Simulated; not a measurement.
# The cost of calculations on H2TeSO

H2TeSO has 5 atoms, and is taken here as neutral and with spin multiplicity 1. A run at the CCSD(T)/def2-TZVPP level (151 basis functions) needed 13 s, on 2 threads of an AMD EPYC 9B45 (Zen 5). Every run below took under a minute.

Neighbour distances: Te–O 1.99 Å, S–O 1.65 Å, Te–H 1.66 Å, S–H 1.35 Å. Single points, run with an electronic-structure code. Settings: def2-TZVPP (151 functions); core potential. Each one ran with 2 threads of an AMD EPYC 9B45 (Zen 5).

| Method | Energy (hartree) | Correlation energy (hartree) | HOMO–LUMO gap (eV) | Wall time | Notes |
| --- | --- | --- | --- | --- | --- |
| PBE-D4 | −742.39179 | – | – | 0.65 s |  |
| r²SCAN-D4 | −742.67892 | – | – | 1.1 s |  |
| B3LYP-D4 | −742.75523 | – | – | 0.85 s |  |
| PBE0-D4 | −742.43156 | – | 4.10 | 0.85 s |  |
| ωB97M-V | −742.56446 | – | – | 2.3 s |  |
| CCSD(T) | −741.45611 | −0.90858 | – | 13 s | 10 frozen orbitals |

On like hardware and at like settings, ωB97M-V took about 2.0 times as long as r²SCAN-D4, and CCSD(T) about 11 times. No ratio to r²SCAN-D4 is drawn for B3LYP-D4 or PBE0-D4, because of a very short run.

The CCSD(T) run was launched with `dft run in.yaml --threads 2 --pin off --events-out ev --progress --plain --max-ram 4352MiB`.

Times are wall-clock times, each measured once on a host shared with other jobs, which makes it rough. The program was a development build of December 2026, and later builds may differ in speed. Unless noted, its times include a search for a lower state from other starts. The results hold for the settings shown, and need not be converged.
